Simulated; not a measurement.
W17H2S36 at 4 levels of theory: results, times and hardware

The system is a supercell of composition W17H2S36 with a charge of −2 per cell. A run at the HSE06 level (55 atoms, 1×1×1 shifted k mesh) finished in 82 s, on one NVIDIA H100 GPU and 2 threads of an AMD EPYC 7R13 (Zen 3), building on an earlier run. Every run below took under five minutes.

Cell: 55 atoms, edges of 9.381, 9.381 and 12.165 Å, angles of 90°, 90° and 120°, 16.86 Å³ per atom. Single points with forces, run with an electronic-structure code. Settings: a 1×1×1 shifted k mesh; spin-polarised; total moment held. Each run used one NVIDIA H100 GPU and 2 threads of an AMD EPYC 7R13 (Zen 3).

Method  Basis                         Gap (eV)  Largest force (eV/Å)  Net moment (μB)  Wall time  Notes
LDA     PAW (an earlier set), 420 eV  0.09      0.450                 2.00             6.9 s
PBE     PAW (an earlier set), 550 eV  0.19      0.024                 2.00             4.6 s
r²SCAN  PAW (an earlier set), 500 eV  0.40      0.306                 2.00             9.2 s
HSE06   PAW (an earlier set), 420 eV  –         0.544                 –                82 s       started from an earlier run; also populations, field gradients and analysis of states

No ratio to PBE is drawn for r²SCAN or HSE06, since the runs differ in settings. At one k point in this cell, the results of HSE06 may be off.

Times are wall-clock times, each measured once on a shared host, where other jobs can slow it. Other jobs may have used the GPU too. The times of the program are those of a development build of December 2026. With spin, its times can include a search for a lower state. Gaps lie between the cell's highest filled and lowest empty level on the k mesh. The 1×1×1 mesh is coarse, and a denser one would cost more. The results hold for the settings shown, and need not be converged.
